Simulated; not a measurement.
# The cost of calculations on B2SiH4OF

B2SiH4OF (SMILES BOB[SiH]F) has 9 atoms, and is taken here as neutral and with spin multiplicity 2. A run at the r²SCAN-D4/def2-SVP level (94 basis functions) finished in 3.3 s, on 2 threads of an Arm Neoverse V2. Every run below took under ten seconds.

Neighbour distances include: Si–F 1.64 Å, B–Si 1.89 Å, B–O 1.29 to 1.33 Å, Si–H 1.45 Å. Single points, run with an electronic-structure code. Settings: unrestricted. Each one ran with 2 threads of an Arm Neoverse V2.

| Method | Basis | Energy (hartree) | Wall time | Notes |
| --- | --- | --- | --- | --- |
| r²SCAN-D4 | def2-SVP (94 functions) | −516.30561 | 3.3 s | no search from other starts |
| HF | STO-3G (33 functions) | −508.59322 | 0.16 s |  |

No cost ratio is given, since the runs differ in settings.

The r²SCAN-D4/def2-SVP run was launched with `dft run input.yaml --threads 2 --pin off --max-ram 4350MiB --events-out events.jsonl --progress --plain --runs-dir runs`.

Each time is the wall time of a single run on a shared host, where other jobs can slow it. The program was a development build of December 2026, and later builds may differ in speed. Unless noted, its times include a search for a lower state from other starts. The results hold for the settings shown, and need not be converged.
